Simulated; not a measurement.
# BPH2OF2 at 11 levels of theory: results, times and hardware

BPH2OF2 (SMILES FB(F)OP) has 7 atoms, and is taken here as neutral and with spin multiplicity 1. A run at the CCSD(T)/def2-TZVPP level (194 basis functions) needed 91 s, on 2 threads of an Arm Neoverse V2. Every run below took under five minutes.

Neighbour distances: P–O 1.67 Å, B–F 1.32 to 1.33 Å, B–O 1.34 Å, P–H 1.42 Å. Single points, computed with an electronic-structure code. Each run used 2 threads of an Arm Neoverse V2.

| Method | Basis | Energy (hartree) | Correlation energy (hartree) | HOMO–LUMO gap (eV) | Dipole (D) | Wall time | Notes |
| --- | --- | --- | --- | --- | --- | --- | --- |
| LDA | def2-TZVPP (194 functions) | −639.29203 | – | 4.78 | – | 1.1 s |  |
| BLYP-D4 | def2-TZVPP (194 functions) | −642.60890 | – | 4.93 | – | 2.0 s |  |
| B97M-V | def2-TZVPP (194 functions) | −642.46490 | – | 5.54 | – | 10 s |  |
| r²SCAN-D4 | def2-TZVPP (194 functions) | −642.47645 | – | 5.49 | 1.75 | 4.5 s | also forces |
| CAM-B3LYP-D4 | def2-TZVPP (194 functions) | −642.57085 | – | 9.53 | – | 3.1 s |  |
| HSE06-D4 | def2-TZVPP (194 functions) | −642.18333 | – | 6.34 | – | 3.0 s |  |
| PBE0-D4 | def2-TZVPP (194 functions) | −642.20323 | – | 7.12 | – | 2.6 s |  |
| B2PLYP | def2-TZVPP (194 functions) | −642.34039 | – | – | – | 4.8 s | 9 frozen orbitals |
| MP2 | def2-QZVPP (358 functions) | −641.74273 | −1.05352 | – | – | 16 s | 9 frozen orbitals |
| RPA@PBE | def2-TZVPP (194 functions) | −642.10558 | −1.50589 | – | – | 4.5 s | 9 frozen orbitals |
| CCSD(T) | def2-TZVPP (194 functions) | −641.68865 | −1.02353 | – | – | 91 s | 9 frozen orbitals |

On like hardware and at like settings, B2PLYP/def2-TZVPP took about 4.3 times as long as LDA/def2-TZVPP, RPA@PBE/def2-TZVPP about 4.1 times and CCSD(T)/def2-TZVPP about 82 times. No ratio to LDA/def2-TZVPP is drawn for r²SCAN-D4/def2-TZVPP or MP2/def2-QZVPP, since the runs differ in settings.

The CCSD(T)/def2-TZVPP run was launched with `dft run in.yaml --threads 2 --pin off --events-out ev --progress --plain --max-ram 4352MiB`.

Each time is the wall time of a single run on a host shared with other jobs, which makes it rough. The times of the program are those of a development build of December 2026. Unless noted, its times include a search for a lower state from other starts. Results belong to these settings; their convergence is not shown here.
